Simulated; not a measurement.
# The cost of calculations on NbZn3

The system is a crystal of composition NbZn3. A relaxation of cell and atoms at the r²SCAN level (8 atoms, 8×8×8 k mesh) took 2.3 min, on 1 thread of an Arm Neoverse V2. Every run below took under five minutes.

Starting cell: 8 atoms, space group Pm-3n, edges of 4.988 Å, angles of 90°, 15.51 Å³ per atom. Relaxations of cell and atoms, computed with an electronic-structure code. Settings: no spin polarisation.
- PBE (plane waves to 420 eV with PAW; 4×4×4 mesh): 26 s on 1 thread of an Intel Xeon Platinum 8375C (Ice Lake); relaxed volume 16.23 Å³/atom, no gap
- r²SCAN (plane waves to 500 eV with PAW; 8×8×8 mesh): 2.3 min on 1 thread of an Arm Neoverse V2; relaxed volume 15.65 Å³/atom, no gap

No cost ratio is given, since the runs differ in hardware and settings.

The r²SCAN run was launched with `dft run input.yaml --threads 1 --pin off --max-ram 3072MiB --backend cpu --events-out ev --progress --plain --runs-dir out`.

Times are wall-clock times, each measured once on a host shared with other jobs, which makes it rough. The program was a development build of December 2026, and later builds may differ in speed. Results belong to these settings; their convergence is not shown here.
